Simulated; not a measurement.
# ZrBr2Cl2: results and run times by method

ZrBr2Cl2 (SMILES [Cl][Zr]([Cl])([Br])[Br]) has 5 atoms, and is taken here as neutral and with spin multiplicity 3, which need not be its ground state. A run at the PBE0/def2-TZVPD level (246 basis functions) finished in 4.0 min, on 2 threads of an Arm Neoverse V1. Every run below took under five minutes.

Neighbour distances: Zr–Br 2.47 Å, Zr–Cl 2.32 Å. Single point, run with an electronic-structure code. Settings: def2-TZVPD (246 functions); unrestricted; core potential. PBE0 took 4.0 min on 2 threads of an Arm Neoverse V1. Result: energy −6115.04137 hartree.

Another geometry was used too. Neighbour distances: Zr–Br 2.48 Å, Zr–Cl 2.25 Å. Single point, run with an electronic-structure code. Settings: def2-SVP (131 functions); unrestricted; no search from other starts; core potential. r²SCAN-D4 took 16 s on 2 threads of an Arm Neoverse V1. Result: energy −6114.96144 hartree.

The PBE0/def2-TZVPD run was launched with `dft run input.yaml --threads 2 --pin off --max-ram 6090MiB --events-out events.jsonl --progress --plain --runs-dir runs`.

Each time is the wall time of a single run on a host shared with other jobs, which makes it rough. The times of the program are those of a development build of December 2026. Unless noted, its times include a search for a lower state from other starts. The results hold for the settings shown, and need not be converged.
